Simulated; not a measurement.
# Timings for AlSiNH4ClF: HF and r²SCAN

AlSiNH4ClF (SMILES N[SiH+][AlH-]([F])[Cl]) has 9 atoms, and is taken here as neutral and with spin multiplicity 1. A run at the r²SCAN-D4/def2-SVP level (102 basis functions) finished in 1.8 s, on 2 threads of an Intel Xeon Platinum 8259CL (Cascade Lake).

Neighbour distances include: Al–Cl 2.04 Å, Al–Si 2.50 Å, Al–F 1.67 Å, Si–N 1.69 Å. Single points, computed with an electronic-structure code. Hardware for each run: 2 threads of an Intel Xeon Platinum 8259CL (Cascade Lake).

| Method | Basis | Energy (hartree) | Wall time | Notes |
| --- | --- | --- | --- | --- |
| r²SCAN-D4 | def2-SVP (102 functions) | −1148.67083 | 1.8 s | no search from other starts |
| HF | STO-3G (41 functions) | −1133.41973 | 0.24 s |  |

No ratio is drawn from the two times, since the runs differ in settings.

The r²SCAN-D4/def2-SVP run was launched with `dft run input.yaml --threads 2 --pin off --max-ram 4350MiB --events-out events.jsonl --progress --plain --runs-dir runs`.

Times are wall-clock times, each measured once on a host shared with other jobs, which makes it rough. The times of the program are those of a development build of December 2026. Unless noted, its times include a search for a lower state from other starts. The results hold for the settings shown, and need not be converged.
